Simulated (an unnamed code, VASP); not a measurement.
# Timings for HfSiO4: PBE, HSE06 and more

The system is a crystal of composition HfSiO4. A run at the HSE06 level (6 atoms, 6×6×6 k mesh) took 2.0 min in the unnamed code, on 4 threads of an Arm Neoverse V2.

Cell: 6 atoms, space group I-4m2, edges of 5.543 Å, angles of 140.8°, 140.8° and 56.6°, 11.24 Å³ per atom. Single points with forces, stress and bands on a path, run with the unnamed code. Settings: no spin polarisation. Each one ran with 4 threads of an Arm Neoverse V2.
- PBE (plane waves to 420 eV with PAW; 10×10×10 mesh; also fields on a grid): 9.9 s; gap 4.00 eV, pressure 6.1 GPa, largest force 0.130 eV/Å
- r²SCAN (plane waves to 500 eV with PAW; 10×10×10 mesh): 14 s; gap 4.43 eV, pressure 0.0 GPa, largest force 0.002 eV/Å
- HSE06 (plane waves to 420 eV with PAW; 6×6×6 mesh; also fields on a grid): 2.0 min; gap 5.59 eV, pressure −0.4 GPa, largest force 0.083 eV/Å
- PBE0 (plane waves to 420 eV with PAW; 6×6×6 mesh): 2.2 min; gap 6.36 eV, pressure −0.4 GPa, largest force 0.087 eV/Å

No ratio to PBE is drawn for r²SCAN, HSE06 or PBE0, since the runs differ in settings.

Starting cell: 6 atoms, space group I-4m2, edges of 5.599 Å, angles of 140.8°, 140.8° and 56.6°, 11.57 Å³ per atom. Relaxations of cell and atoms, run with VASP 6.6.1. Settings: plane waves to 600 eV with PAW (Hf_pv, O, Si); an 8×8×8 k mesh; no spin polarisation.
- PBEsol: relaxed volume 11.21 Å³/atom, gap 4.05 eV
- r²SCAN: relaxed volume 11.16 Å³/atom, gap 4.50 eV

From PBEsol to r²SCAN the gap goes from 4.05 to 4.50 eV.

The HSE06 run was launched with `dft run input.yaml --threads 4 --pin off --max-ram 6451MiB --backend cpu --events-out ev --progress --plain --runs-dir out`.

Each time is the wall time of a single run on a shared host, where other jobs can slow it. The times of the unnamed code are those of a development build of December 2026. Gaps are read on the k mesh, which can miss the band edges. The results hold for the settings shown, and need not be converged.
